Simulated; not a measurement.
# How long does r²SCAN take for C4H4Ca?

C4H4Ca (SMILES C=CC#[C][CaH]) has 9 atoms, and is taken here as neutral and with spin multiplicity 1. A run at the r²SCAN-D4/def2-SVP level (100 basis functions) took 3.9 s, on 2 threads of an Intel Xeon at 2.5 GHz (Skylake/Cascade Lake). Every run below took under ten seconds.

Neighbour distances: Ca–C 2.22 Å, C–C 1.22 to 1.42 Å, Ca–H 1.76 Å, C–H 1.08 to 1.09 Å. Single points, run with an electronic-structure code. Hardware for each run: 2 threads of an Intel Xeon at 2.5 GHz (Skylake/Cascade Lake).
- r²SCAN-D4 (def2-SVP, 100 functions; no search from other starts): 3.9 s; energy −831.96216 hartree, HOMO–LUMO gap 3.81 eV
- HF (STO-3G, 37 functions): 0.55 s; energy −821.69093 hartree

No cost ratio is given, since the runs differ in settings.

The r²SCAN-D4/def2-SVP run was launched with `dft run input.yaml --threads 2 --pin off --max-ram 4350MiB --events-out events.jsonl --progress --plain --runs-dir runs`.

Each time is the wall time of a single run on a host shared with other jobs, which makes it rough. The program was a development build of December 2026, and later builds may differ in speed. Unless noted, its times include a search for a lower state from other starts. The results hold for the settings shown, and need not be converged.
